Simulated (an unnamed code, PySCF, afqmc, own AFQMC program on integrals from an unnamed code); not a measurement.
How long does CCSD(T) take for SiH2O?

SiH2O has 4 atoms, and is taken here with a charge of +1 and with spin multiplicity 2. A run at the CCSD(T)/def2-QZVPP level (187 basis functions) finished in 9.5 s in the unnamed code, on one NVIDIA H100 GPU and 2 threads of an AMD EPYC 7R13 (Zen 3).

Neighbour distances: Si–O 1.66 Å, Si–H 1.53 Å, O–H 0.96 Å. Single points, run with the unnamed code. Settings: unrestricted.

Method    Basis                       Energy (hartree)  Correlation energy (hartree)  Wall time  Hardware                                            Notes
BLYP      def2-QZVPP (187 functions)  −365.63584        –                             7.5 s      1 × NVIDIA H100 + 2 threads, AMD EPYC 7R13 (Zen 3)
PBE       def2-QZVPP (187 functions)  −365.40906        –                             3.7 s      1 × NVIDIA H100 + 2 threads, AMD EPYC 7R13 (Zen 3)
B97M-V    def2-QZVPP (187 functions)  −365.53223        –                             2.6 s      1 × NVIDIA H100 + 2 threads, AMD EPYC 7R13 (Zen 3)
r²SCAN    def2-QZVPP (187 functions)  −365.56974        –                             3.9 s      1 × NVIDIA H100 + 2 threads, AMD EPYC 7R13 (Zen 3)
HF        def2-QZVPP (187 functions)  −364.70694        –                             5.0 s      1 thread, AMD EPYC 7R13 (Zen 3)
B3LYP     def2-QZVPP (187 functions)  −365.65719        –                             6.5 s      1 × NVIDIA H100 + 2 threads, AMD EPYC 7R13 (Zen 3)
PBE0      def2-QZVPP (187 functions)  −365.42798        –                             3.9 s      1 × NVIDIA H100 + 2 threads, AMD EPYC 7R13 (Zen 3)
ωB97M-V   def2-QZVPP (187 functions)  −365.58798        –                             4.9 s      1 × NVIDIA H100 + 2 threads, AMD EPYC 7R13 (Zen 3)
B2PLYP    def2-QZVPP (187 functions)  −365.47402        –                             5.5 s      1 × NVIDIA H100 + 2 threads, AMD EPYC 7R13 (Zen 3)  6 frozen orbitals
RPA@PBE   cc-pVDZ (42 functions)      −365.05126        −0.43238                      1.4 s      1 thread, Arm Neoverse V1                           6 frozen orbitals
CCSD(T)   def2-QZVPP (187 functions)  −365.07811        −0.37116                      9.5 s      1 × NVIDIA H100 + 2 threads, AMD EPYC 7R13 (Zen 3)  6 frozen orbitals
CCSDT(Q)  cc-pVDZ (42 functions)      −364.92942        −0.28402                      12 s       1 × NVIDIA H100 + 1 thread, AMD EPYC 7R13 (Zen 3)   6 frozen orbitals

No ratio to PBE/def2-QZVPP is drawn for the higher levels, because of different hardware or settings or searches for a lower state.

The geometry is the same as above. Single point, run with afqmc (an in-house AFQMC program). Settings: cc-pVDZ (42 functions); unrestricted; 11 correlated electrons; integrals made beforehand. AFQMC/CISD (phaseless, with the CISD trial state; statistical error 0.18 millihartree) result: energy −364.92900 hartree.

Another geometry was used too. Neighbour distances: Si–O 1.59 Å, Si–H 1.51 Å, O–H 0.97 Å. Single points, computed with PySCF 2.14.0 (with in-house routines). Settings: unrestricted. Each run used 1 thread of an Arm Neoverse V1.

Method        Basis                        Energy (hartree)  Correlation energy (hartree)  Notes
HF            ma-def2-TZVP (88 functions)  −364.71131        –                             density fitting
B3LYP-D3(BJ)  def2-TZVP (80 functions)     −365.65509        –                             density fitting
MP2           ma-def2-TZVP (88 functions)  −365.02058        −0.30923                      6 frozen orbitals
CCSD(T)       ma-def2-TZVP (88 functions)  −365.04748        −0.33613                      6 frozen orbitals

No ratio to HF/ma-def2-TZVP is drawn for B3LYP-D3(BJ)/def2-TZVP, MP2/ma-def2-TZVP or CCSD(T)/ma-def2-TZVP, since the runs differ in settings. MP2/ma-def2-TZVP gives 92 % of the correlation energy of CCSD(T)/ma-def2-TZVP.

The CCSD(T)/def2-QZVPP run was launched with:
    dft run in.yaml --threads 2 --pin off --events-out ev --progress --plain --max-ram 24576MiB --backend cuda --devices 0, --max-vram 18GiB

Each time is the wall time of a single run on a host shared with other jobs, which makes it rough. Other jobs may have used the GPU too. The unnamed code was a development build of December 2026, and later builds may differ in speed. Unless noted, its times include a search for a lower state from other starts. Results belong to these settings; their convergence is not shown here.
